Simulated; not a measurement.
# CH6GeOSi at 2 levels of theory: results, times and hardware

CH6GeOSi (SMILES [H][Ge-]=[O+][SiH2]C) has 10 atoms, and is taken here as neutral and with spin multiplicity 3, which need not be its ground state. A run at the PBE0/def2-TZVPD level (228 basis functions) needed 12 s, on 2 threads of an Intel Xeon at 2.7 GHz.

Neighbour distances include: Ge–O 1.81 Å, Si–O 1.67 Å, Si–C 1.88 Å, Ge–H 1.63 Å. Single point, computed with an electronic-structure code. Settings: def2-TZVPD (228 functions); unrestricted. PBE0 took 12 s on 2 threads of an Intel Xeon at 2.7 GHz. Result: energy −2482.94502 hartree.

Another geometry was used too. Neighbour distances include: Ge–O 1.74 Å, Si–O 1.64 Å, Si–C 1.90 Å, Ge–H 1.70 Å. Single point, run with an electronic-structure code. Settings: def2-SVP (108 functions); unrestricted; no search from other starts. r²SCAN-D4 took 4.2 s on 2 threads of an Intel Xeon at 2.7 GHz. Result: energy −2482.86149 hartree.

The PBE0/def2-TZVPD run was launched with `dft run input.yaml --threads 2 --pin off --max-ram 4350MiB --events-out events.jsonl --progress --plain --runs-dir runs`.

Times are wall-clock times, each measured once on a host shared with other jobs, which makes it rough. The times of the program are those of a development build of December 2026. Unless noted, its times include a search for a lower state from other starts. Results belong to these settings; their convergence is not shown here.
